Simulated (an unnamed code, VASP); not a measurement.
# The cost of calculations on Mo6Si12

The system is a slab of composition Mo6Si12. A relaxation of the atoms at the r²SCAN+rVV10 level (18 atoms, 16×16×1 k mesh) finished in 4.1 min in the unnamed code, on 4 threads of an Intel Xeon 6975P-C (Granite Rapids).

Starting cell: 18 atoms, edges of 3.195, 3.195 and 36.134 Å, angles of 90°. Relaxation of the atoms, computed with the unnamed code. Settings: plane waves to 500 eV with PAW (an earlier set); a 16×16×1 k mesh; no spin polarisation. r²SCAN+rVV10 took 4.1 min on 4 threads of an Intel Xeon 6975P-C (Granite Rapids). Result: no gap.

Another structure of this composition, at the start: 18 atoms, edges of 3.217, 3.217 and 36.287 Å, angles of 90°. Relaxation of the atoms, run with VASP 6.6.1. Settings: plane waves to 450 eV with PAW (Mo_sv, Si); a 12×12×1 k mesh; no spin polarisation; PBE. Result: no gap.

The r²SCAN+rVV10 run was launched with `dft run input.yaml --threads 4 --pin off --max-ram 10240MiB --backend cpu --events-out ev --progress --plain --runs-dir out`.

Each time is the wall time of a single run on a host shared with other jobs, which makes it rough. The unnamed code was a development build of December 2026, and later builds may differ in speed. The results hold for the settings shown, and need not be converged.
